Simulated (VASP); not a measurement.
# SnSi7: results and run times by method

The system is a periodic cell of composition SnSi7. A run at the HSE06 level (64 atoms, 1×1×1 k mesh) needed 8.7 min in VASP, on one NVIDIA H100 GPU and 4 MPI ranks on an AMD EPYC 7R13 (Zen 3).

Cell: 64 atoms, space group P1, edges of 11.144 Å, angles of 90°, 21.63 Å³ per atom. Single points with forces, stress and fields on a grid, run with VASP 6.6.1. Settings: no spin polarisation.

| Method | Basis | k mesh | Gap (eV) | Pressure (GPa) | Largest force (eV/Å) | Wall time | Hardware | Notes |
| --- | --- | --- | --- | --- | --- | --- | --- | --- |
| PBEsol | PAW (Si, Sn_d), 500 eV | 1×1×1 shifted | 1.34 | 0.0 | 0.025 | 10 min | 1 MPI rank, Intel Xeon Platinum 8259CL (Cascade Lake) |  |
| HSE06 | PAW (Si, Sn_d), 400 eV | 1×1×1 | 1.06 | 0.3 | 0.063 | 8.7 min | 1 × NVIDIA H100 + 4 MPI ranks, AMD EPYC 7R13 (Zen 3) | PRECFOCK = Fast |

No ratio is drawn from the two times, since the runs differ in hardware and settings. The time of HSE06 includes a first step with PBE, which took 2.3 min. A busy host probably lengthened the run of HSE06.

Each step of the HSE06 run was launched with `mpirun -np 4 vasp_gam > vasp.out`.

Times are wall-clock times, each measured once on a shared host, where other jobs can slow it. Other jobs may have used the GPU too. Gaps are read on the k mesh, which can miss the band edges. Results belong to these settings; their convergence is not shown here.
